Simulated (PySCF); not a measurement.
# C4H10BP: results and run times by method

C4H10BP (SMILES PBC1CCC1) has 16 atoms, and is taken here as neutral and with spin multiplicity 1. An NMR calculation at the PBE0/pcSseg-1 level (159 basis functions) finished in 13 s in PySCF, on 1 thread of an Intel Xeon 6975P-C (Granite Rapids). Every run below took under a minute.

Neighbour distances include: B–P 1.87 Å, C–C 1.53 to 1.55 Å, B–C 1.57 Å, P–H 1.38 Å. NMR calculations, computed with PySCF 2.14.0 (with in-house routines). Settings: pcSseg-1 (159 functions); density fitting.
- HCTH407: 19 s on 1 thread of an AMD EPYC 9R14 (Zen 4); mean C shielding 153.3 ppm, mean H shielding 28.68 ppm, HOMO–LUMO gap 4.11 eV
- PBE0 (also field gradients): 13 s on 1 thread of an Intel Xeon 6975P-C (Granite Rapids); mean C shielding 159.0 ppm, mean H shielding 28.75 ppm, HOMO–LUMO gap 5.99 eV

No ratio is drawn from the two times, since the runs differ in hardware and settings.

Times are wall-clock times, each measured once on a host shared with other jobs, which makes it rough. Results belong to these settings; their convergence is not shown here.
